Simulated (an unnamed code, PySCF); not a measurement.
The cost of calculations on SiH5S

SiH5S (SMILES [SiH3][SH2+]) has 7 atoms, and is taken here with a charge of +1 and with spin multiplicity 1. A run at the CCSD(T)/def2-TZVPP level (154 basis functions) needed 10 s in the unnamed code, on 2 threads of an Arm Neoverse V1.

Neighbour distances: Si–S 2.30 Å, S–H 1.35 Å, Si–H 1.47 Å. Single points, computed with the unnamed code. Settings: def2-TZVPP (154 functions). Each one ran with 2 threads of an Arm Neoverse V1.

Method     Energy (hartree)  Correlation energy (hartree)  HOMO–LUMO gap (eV)  Wall time  Notes
PBE-D4     −690.09777        –                             –                   1.1 s
r²SCAN-D4  −690.36951        –                             –                   2.8 s
B3LYP-D4   −690.47825        –                             –                   1.8 s
PBE0-D4    −690.16367        –                             9.34                1.6 s
ωB97M-V    −690.36498        –                             –                   6.0 s
CCSD(T)    −689.50454        −0.36470                      –                   10 s       10 frozen orbitals

With matching settings and hardware, r²SCAN-D4 took about 2.4 times as long as PBE-D4, ωB97M-V about 5.2 times and CCSD(T) about 8.7 times.

Another geometry was used too. Neighbour distances: Si–S 2.32 Å, S–H 1.36 Å, Si–H 1.48 Å. Single points, computed with PySCF 2.14.0 (with in-house routines). Each one ran with 1 thread of an Arm Neoverse V1.

Method        Basis                         Energy (hartree)  Correlation energy (hartree)  HOMO–LUMO gap (eV)  Notes
HF            ma-def2-TZVP (112 functions)  −689.13828        –                             15.23               density fitting
ωB97X-D3(BJ)  def2-TZVP (104 functions)     −690.47456        –                             13.81               density fitting
MP2           ma-def2-TZVP (112 functions)  −689.42697        −0.28865                      –                   10 frozen orbitals
CCSD(T)       ma-def2-TZVP (112 functions)  −689.48701        −0.34869                      –                   10 frozen orbitals

No ratio to HF/ma-def2-TZVP is drawn for ωB97X-D3(BJ)/def2-TZVP, MP2/ma-def2-TZVP or CCSD(T)/ma-def2-TZVP, since the runs differ in settings. MP2/ma-def2-TZVP gives 83 % of the correlation energy of CCSD(T)/ma-def2-TZVP.

The CCSD(T)/def2-TZVPP run was launched with:
    dft run in.yaml --threads 2 --pin off --events-out ev --progress --plain --max-ram 4352MiB

Times are wall-clock times, each measured once on a shared host, where other jobs can slow it. The times of the unnamed code are those of a development build of December 2026. Unless noted, its times include a search for a lower state from other starts. The results hold for the settings shown, and need not be converged.
